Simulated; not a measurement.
C8H8O at 3 levels of theory: results, times and hardware

C8H8O (SMILES C#Cc1ccccc1.O) has 17 atoms, and is taken here as neutral and with spin multiplicity 1. A geometry optimisation at the PBE0-D4/def2-TZVP level (327 basis functions) needed 8.6 min, on 4 threads of an Intel Xeon at 2.5 GHz (Skylake/Cascade Lake).

Neighbour distances at the start: C–C 1.23 to 1.43 Å, O–H 0.98 Å, C–H 1.08 to 1.10 Å. No bond of normal length joins C8H6 and H2O, which come within 2.27 Å. Geometry optimisations, run with an electronic-structure code. Each run used 4 threads of an Intel Xeon at 2.5 GHz (Skylake/Cascade Lake).

Method   Basis                      Energy (hartree)  Dipole (D)  Wall time
PBE-D4   def2-SVP (166 functions)   −384.07403        1.88        46 s
HF       6-31G* (151 functions)     −382.39463        2.25        3.7 min
PBE0-D4  def2-TZVP (327 functions)  −384.52289        2.21        8.6 min

No ratio to PBE-D4/def2-SVP is drawn for PBE0-D4/def2-TZVP, since the runs differ in settings.

The PBE0-D4/def2-TZVP run was launched with:
    dft run input.yaml --threads 4 --pin off --max-ram 10240MiB --backend cpu --events-out ev --progress --plain --runs-dir out

Times are wall-clock times, each measured once on a host shared with other jobs, which makes it rough. The program was a development build of December 2026, and later builds may differ in speed. Unless noted, its times include a search for a lower state from other starts. Results belong to these settings; their convergence is not shown here.
